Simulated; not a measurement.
# Timings for C2H6FS: PBE, CCSD(T) and more

C2H6FS (SMILES CSC.[F-]) has 10 atoms, and is taken here with a charge of −1 and with spin multiplicity 1. A run at the CCSD(T)/def2-TZVPPD level (267 basis functions) took 3.1 min, on 4 threads of an Arm Neoverse V1. Every run below took under five minutes.

Neighbour distances: C–S 1.81 Å, C–H 1.09 to 1.11 Å. No bond of normal length joins F and C2H6S, which come within 1.81 Å. Single points, run with an electronic-structure code. Each one ran with 4 threads of an Arm Neoverse V1.

| Method | Basis | Energy (hartree) | Correlation energy (hartree) | HOMO–LUMO gap (eV) | Wall time | Notes |
| --- | --- | --- | --- | --- | --- | --- |
| BLYP-D4 | def2-TZVPPD (267 functions) | −577.94149 | – | – | 2.6 s |  |
| PBE-D4 | def2-TZVPPD (267 functions) | −577.61094 | – | – | 2.3 s |  |
| B97M-V | def2-TZVPPD (267 functions) | −577.84037 | – | – | 9.0 s |  |
| r²SCAN-D4 | def2-TZVPPD (267 functions) | −577.86039 | – | – | 4.4 s |  |
| HF | STO-3G (30 functions) | −569.18117 | – | – | 0.10 s |  |
| B3LYP-D4 | def2-TZVPPD (267 functions) | −578.02133 | – | – | 3.2 s |  |
| HSE06-D4 | def2-TZVPPD (267 functions) | −577.63201 | – | – | 3.1 s |  |
| PBE0-D4 | def2-TZVPPD (267 functions) | −577.64942 | – | 5.04 | 3.2 s |  |
| B2PLYP | def2-TZVPPD (267 functions) | −577.72349 | – | – | 6.5 s | 8 frozen orbitals |
| MP2 | def2-QZVPPD (469 functions) | −577.19179 | −0.89711 | – | 27 s | 8 frozen orbitals |
| CCSD(T) | def2-TZVPPD (267 functions) | −577.18401 | −0.90744 | – | 3.1 min | 8 frozen orbitals |

On like hardware and at like settings, PBE0-D4/def2-TZVPPD took about 1.4 times as long as PBE-D4/def2-TZVPPD, B2PLYP/def2-TZVPPD about 2.8 times and CCSD(T)/def2-TZVPPD about 80 times. No ratio to PBE-D4/def2-TZVPPD is drawn for MP2/def2-QZVPPD, since the runs differ in settings.

The CCSD(T)/def2-TZVPPD run was launched with `dft run in.yaml --threads 4 --pin off --events-out ev --progress --plain --max-ram 9574MiB`.

Each time is the wall time of a single run on a host shared with other jobs, which makes it rough. The program was a development build of December 2026, and later builds may differ in speed. Unless noted, its times include a search for a lower state from other starts. The results hold for the settings shown, and need not be converged.
